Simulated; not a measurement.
# Timings for C2H10B2S: HF and r²SCAN

C2H10B2S (SMILES BC[SH+][BH2-]C) has 15 atoms, and is taken here as neutral and with spin multiplicity 1. A run at the r²SCAN-D4/def2-SVP level (124 basis functions) finished in 3.9 s, on 2 threads of an AMD EPYC 7R43 (Zen 3). Every run below took under ten seconds.

Neighbour distances include: C–S 1.83 Å, B–S 2.01 Å, B–C 1.60 to 1.63 Å, S–H 1.35 Å. Single points, run with an electronic-structure code. Each run used 2 threads of an AMD EPYC 7R43 (Zen 3).

| Method | Basis | Energy (hartree) | Wall time | Notes |
| --- | --- | --- | --- | --- |
| r²SCAN-D4 | def2-SVP (124 functions) | −529.75403 | 3.9 s | no search from other starts |
| HF | STO-3G (39 functions) | −522.54585 | 0.45 s |  |

No ratio is drawn from the two times, since the runs differ in settings.

The r²SCAN-D4/def2-SVP run was launched with `dft run input.yaml --threads 2 --pin off --max-ram 4350MiB --events-out events.jsonl --progress --plain --runs-dir runs`.

Times are wall-clock times, each measured once on a shared host, where other jobs can slow it. The times of the program are those of a development build of December 2026. Unless noted, its times include a search for a lower state from other starts. Results belong to these settings; their convergence is not shown here.
